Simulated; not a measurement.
# What PBE and r²SCAN cost for Ru2Hg2O7

The system is a periodic cell of composition Ru2Hg2O7. A relaxation of cell and atoms at the r²SCAN level (22 atoms, 6×6×6 k mesh) finished in 60 s, on 6 threads of an Intel Xeon Platinum 8488C (Sapphire Rapids). Every run below took under five minutes.

Starting cell: 22 atoms, space group Fd-3m, edges of 7.213 Å, angles of 60°, 12.06 Å³ per atom. Relaxations of cell and atoms, run with an electronic-structure code. Settings: a 6×6×6 k mesh; no spin polarisation. Each one ran with 6 threads of an Intel Xeon Platinum 8488C (Sapphire Rapids).

| Method | Basis | Relaxed volume (Å³/atom) | Gap (eV) | Wall time |
| --- | --- | --- | --- | --- |
| PBE | PAW (an earlier set), 420 eV | 12.44 | none | 41 s |
| PBEsol | PAW (an earlier set), 420 eV | 11.93 | none | 23 s |
| r²SCAN | PAW (an earlier set), 500 eV | 12.05 | none | 60 s |

No ratio to PBE is drawn for r²SCAN, since the runs differ in settings.

The r²SCAN run was launched with `dft run input.yaml --threads 6 --pin off --max-ram 14336MiB --backend cpu --events-out ev --progress --plain --runs-dir out`.

Each time is the wall time of a single run on a shared host, where other jobs can slow it. The program was a development build of December 2026, and later builds may differ in speed. Results belong to these settings; their convergence is not shown here.
